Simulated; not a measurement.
# K2LiN3H6 at 2 levels of theory: results, times and hardware

The system is a periodic cell of composition K2LiN3H6. A run at the r²SCAN level (48 atoms, 4×4×3 k mesh) needed 4.0 min, on 1 thread of an Arm Neoverse V1. Every run below took under five minutes.

Cell: 48 atoms, space group P4_2/m, edges of 7.004, 7.004 and 12.006 Å, angles of 90°, 12.27 Å³ per atom. Single points with forces, stress, populations and field gradients, computed with an electronic-structure code. Settings: a 4×4×3 k mesh; no spin polarisation. Each one ran with 1 thread of an Arm Neoverse V1.

| Method | Basis | Gap (eV) | Pressure (GPa) | Largest force (eV/Å) | Wall time |
| --- | --- | --- | --- | --- | --- |
| PBE | PAW, 420 eV | 2.09 | 0.2 | 0.152 | 2.0 min |
| r²SCAN | PAW, 500 eV | 2.53 | −1.5 | 0.211 | 4.0 min |

No ratio is drawn from the two times, since the runs differ in settings.

The r²SCAN run was launched with `dft run input.yaml --threads 1 --pin off --max-ram 2560MiB --backend cpu --events-out ev --progress --plain --runs-dir out`.

Times are wall-clock times, each measured once on a host shared with other jobs, which makes it rough. The program was a development build of December 2026, and later builds may differ in speed. Gaps are read on the k mesh, which can miss the band edges. The results hold for the settings shown, and need not be converged.
